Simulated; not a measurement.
# The cost of calculations on CH6FNO2Si

CH6FNO2Si (SMILES OC(O)(F)N[SiH3]) has 12 atoms, and is taken here as neutral and with spin multiplicity 1. A run at the CCSD(T)/def2-TZVPP level (281 basis functions) needed 6.2 min, on 4 threads of an Arm Neoverse V1. Every run below took under ten minutes.

Neighbour distances include: Si–N 1.74 Å, C–F 1.38 Å, C–O 1.38 Å, C–N 1.40 Å. Single points, computed with an electronic-structure code. Each run used 4 threads of an Arm Neoverse V1.

| Method | Basis | Energy (hartree) | Correlation energy (hartree) | HOMO–LUMO gap (eV) | Dipole (D) | Wall time | Notes |
| --- | --- | --- | --- | --- | --- | --- | --- |
| PBE-D4 | def2-TZVPP (281 functions) | −635.93627 | – | 5.87 | 1.37 | 3.6 s | also forces |
| r²SCAN-D4 | def2-TZVPP (281 functions) | −636.26003 | – | 6.75 | 1.41 | 6.0 s | also forces |
| PBE0-D4 | def2-TZVPP (281 functions) | −635.97140 | – | 8.20 | – | 3.8 s |  |
| ωB97M-V | def2-TZVPP (281 functions) | −636.32534 | – | 12.05 | 1.41 | 13 s | also forces |
| ωB97X-V | def2-TZVPP (281 functions) | −636.29495 | – | 12.57 | – | 9.0 s |  |
| B2PLYP | def2-TZVPP (281 functions) | −636.10175 | – | – | – | 7.0 s | 10 frozen orbitals |
| MP2 | def2-QZVPP (535 functions) | −635.45988 | −1.32293 | – | – | 31 s | 10 frozen orbitals |
| CCSD(T) | def2-TZVPP (281 functions) | −635.41308 | −1.30078 | – | – | 6.2 min | 10 frozen orbitals |

With matching settings and hardware, r²SCAN-D4/def2-TZVPP took about 1.7 times as long as PBE-D4/def2-TZVPP, and ωB97M-V/def2-TZVPP about 3.6 times. No ratio to PBE-D4/def2-TZVPP is drawn for the other higher levels, since the runs differ in settings.

The CCSD(T)/def2-TZVPP run was launched with `dft run in.yaml --threads 4 --pin off --events-out ev --progress --plain --max-ram 10444MiB`.

Times are wall-clock times, each measured once on a shared host, where other jobs can slow it. The times of the program are those of a development build of December 2026. Unless noted, its times include a search for a lower state from other starts. The results hold for the settings shown, and need not be converged.
